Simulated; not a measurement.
# The cost of calculations on MoO2

MoO2 has 3 atoms, and is taken here as neutral and with spin multiplicity 1. A run at the CCSD(T)/def2-TZVPP level (118 basis functions) took 24 s, on 4 threads of an Arm Neoverse V1, building on an earlier run. Every run below took under a minute.

Neighbour distances: Mo–O 1.71 Å, O–O 1.26 Å. Single points, run with an electronic-structure code. Settings: no search from other starts; core potential; started from an earlier run. Each run used 4 threads of an Arm Neoverse V1.

| Method | Basis | Energy (hartree) | Correlation energy (hartree) | HOMO–LUMO gap (eV) | Dipole (D) | Wall time | Notes |
| --- | --- | --- | --- | --- | --- | --- | --- |
| BLYP-D4 | def2-TZVP (102 functions) | −218.47744 | – | 0.13 | – | 2.3 s |  |
| PBE-D4 | def2-TZVP (102 functions) | −218.37428 | – | 0.01 | 4.08 | 7.0 s | also forces |
| r²SCAN-D4 | def2-TZVP (102 functions) | −218.43323 | – | 0.57 | – | 6.5 s |  |
| PBE0-D4 | def2-TZVP (102 functions) | −218.29166 | – | 2.44 | – | 7.5 s |  |
| r²SCAN0-D4 | def2-TZVP (102 functions) | −218.32979 | – | 2.70 | – | 6.5 s |  |
| CCSD(T) | def2-TZVPP (118 functions) | −218.04715 | −1.02481 | – | – | 24 s | 2 frozen orbitals |

No ratio to PBE-D4/def2-TZVP is drawn for the higher levels, since the runs differ in settings. The T1 diagnostic reaches 0.055, so coupled cluster is less dependable here than usual.

The CCSD(T)/def2-TZVPP run was launched with `dft run in.yaml --threads 4 --pin off --events-out ev --progress --plain --max-ram 3916MiB`.

Each time is the wall time of a single run on a shared host, where other jobs can slow it. The program was a development build of December 2026, and later builds may differ in speed. The results hold for the settings shown, and need not be converged.
